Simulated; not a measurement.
# The cost of calculations on C10H7O

C10H7O has 18 atoms, and is taken here with a charge of −1 and with spin multiplicity 1. A run at the B3LYP-D4/def2-TZVPPD level (529 basis functions) took 7.5 s, on 8 threads of an Intel Xeon Platinum 8488C (Sapphire Rapids). Every run below took under a minute.

Neighbour distances: C–O 1.26 Å, C–C 1.36 to 1.46 Å, C–H 1.08 to 1.09 Å. Single points, computed with an electronic-structure code. Settings: def2-TZVPPD (529 functions). Each run used 8 threads of an Intel Xeon Platinum 8488C (Sapphire Rapids).

| Method | Energy (hartree) | Wall time |
| --- | --- | --- |
| LDA | −456.68083 | 3.1 s |
| PBE-D4 | −460.18616 | 4.2 s |
| r²SCAN-D4 | −460.48257 | 6.4 s |
| B3LYP-D4 | −460.77553 | 7.5 s |
| PBE0-D4 | −460.20930 | 6.9 s |
| ωB97M-V | −460.56064 | 17 s |

With matching settings and hardware, r²SCAN-D4 took about 1.5 times as long as PBE-D4, and ωB97M-V about 3.9 times.

The B3LYP-D4 run was launched with `dft run input.yaml --threads 8 --pin off --max-ram 22528MiB --backend cpu --events-out ev --progress --plain --runs-dir out`.

Each time is the wall time of a single run on a shared host, where other jobs can slow it. The times of the program are those of a development build of December 2026. Unless noted, its times include a search for a lower state from other starts. The results hold for the settings shown, and need not be converged.
